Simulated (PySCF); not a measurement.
# What KT3 and PBE0 cost for C7H6OS

C7H6OS (SMILES Cc1cc2occc2s1) has 15 atoms, and is taken here as neutral and with spin multiplicity 1. An NMR calculation at the PBE0/pcSseg-1 level (190 basis functions) needed 23 s in PySCF, on 1 thread of an Arm Neoverse V2. Every run below took under a minute.

Neighbour distances: C–S 1.72 to 1.76 Å, C–O 1.35 to 1.36 Å, C–C 1.36 to 1.49 Å, C–H 1.07 to 1.09 Å. NMR calculations, computed with PySCF 2.14.0 (with in-house routines). Settings: density fitting. Each one ran with 1 thread of an Arm Neoverse V2.

| Method | Basis | Mean C shielding (ppm) | Mean H shielding (ppm) | HOMO–LUMO gap (eV) | Wall time | Notes |
| --- | --- | --- | --- | --- | --- | --- |
| KT3 | pcseg-1 (160 functions) | 81.8 | 27.11 | 3.77 | 30 s | also fields on a grid |
| PBE0 | pcSseg-1 (190 functions) | 66.7 | 26.82 | 5.53 | 23 s | also field gradients |

No ratio is drawn from the two times, since the runs differ in settings.

Times are wall-clock times, each measured once on a shared host, where other jobs can slow it. The results hold for the settings shown, and need not be converged.
